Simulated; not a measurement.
# Timings for C5H6FN3: HF and r²SCAN

C5H6FN3 (SMILES CN=Cc1[nH]ncc1F) has 15 atoms, and is taken here as neutral and with spin multiplicity 1. A run at the r²SCAN-D4/def2-SVP level (156 basis functions) needed 2.1 s, on 4 threads of an Arm Neoverse V1. Every run below took under ten seconds.

Neighbour distances include: C–F 1.34 Å, N–N 1.32 Å, C–N 1.26 to 1.43 Å, C–C 1.39 to 1.46 Å. Single points, run with an electronic-structure code. Hardware for each run: 4 threads of an Arm Neoverse V1.

| Method | Basis | Energy (hartree) | Wall time | Notes |
| --- | --- | --- | --- | --- |
| r²SCAN-D4 | def2-SVP (156 functions) | −457.59851 | 2.1 s | no search from other starts |
| HF | STO-3G (51 functions) | −449.69490 | 0.24 s |  |

No ratio is drawn from the two times, since the runs differ in settings.

The r²SCAN-D4/def2-SVP run was launched with `dft run input.yaml --threads 4 --pin off --max-ram 7830MiB --events-out events.jsonl --progress --plain --runs-dir runs`.

Times are wall-clock times, each measured once on a host shared with other jobs, which makes it rough. The program was a development build of December 2026, and later builds may differ in speed. Unless noted, its times include a search for a lower state from other starts. The results hold for the settings shown, and need not be converged.
